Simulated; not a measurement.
What PBE and r²SCAN cost for Co2NiAl3

The system is a crystal of composition Co2NiAl3. A run at the r²SCAN level (6 atoms, 14×14×4 k mesh) finished in 3.7 min, on 1 thread of an AMD EPYC (Zen 3).

Cell: 6 atoms, space group P4/mmm, edges of 2.843, 2.843 and 8.744 Å, angles of 90°, 11.78 Å³ per atom. Single points with forces, stress, bands on a path, DOS, Bader charges, populations and fields on a grid, computed with an electronic-structure code. Settings: a 14×14×4 k mesh; no spin polarisation. Hardware for each run: 1 thread of an AMD EPYC (Zen 3).

Method  Basis        Gap (eV)  Pressure (GPa)  Largest force (eV/Å)  Wall time
PBE     PAW, 420 eV  none      0.0             0.002                 2.2 min
r²SCAN  PAW, 500 eV  none      −5.4            0.040                 3.7 min

No ratio is drawn from the two times, since the runs differ in settings.

The r²SCAN run was launched with:
    dft run input.yaml --threads 1 --pin off --max-ram 2560MiB --backend cpu --events-out ev --progress --plain --runs-dir out

Each time is the wall time of a single run on a shared host, where other jobs can slow it. The program was a development build of December 2026, and later builds may differ in speed. The results hold for the settings shown, and need not be converged.
